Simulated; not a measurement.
# How long does B3LYP take for ZrN2H5OCl?

ZrN2H5OCl has 10 atoms, and is taken here as neutral and with spin multiplicity 1. A geometry optimisation at the B3LYP/def2-SVP level (116 basis functions) took 73 s, on 2 threads of an Arm Neoverse V1. Every run below took under five minutes.

Neighbour distances at the start include: Zr–Cl 2.52 Å, Zr–O 2.07 Å, Zr–N 2.21 Å, O–H 1.01 Å. Geometry optimisation, computed with an electronic-structure code. Settings: def2-SVP (116 functions); core potential. B3LYP took 73 s on 2 threads of an Arm Neoverse V1. Result: energy −694.96375 hartree, dipole 3.39 D.

Neighbour distances at the start include: Zr–Cl 2.52 Å, Zr–O 2.07 Å, Zr–N 2.21 Å, O–H 1.01 Å. Geometry optimisation, run with an electronic-structure code. Settings: def2-SVP (116 functions); core potential. PBE-D4 took 11 s on 2 threads of an AMD EPYC 9R45 (Zen 5). Result: energy −694.55136 hartree, dipole 3.43 D.

The B3LYP run was launched with `dft run input.yaml --threads 2 --pin off --max-ram 3072MiB --backend cpu --events-out ev --progress --plain --runs-dir out`.

Times are wall-clock times, each measured once on a shared host, where other jobs can slow it. The program was a development build of December 2026, and later builds may differ in speed. Unless noted, its times include a search for a lower state from other starts. Results belong to these settings; their convergence is not shown here.
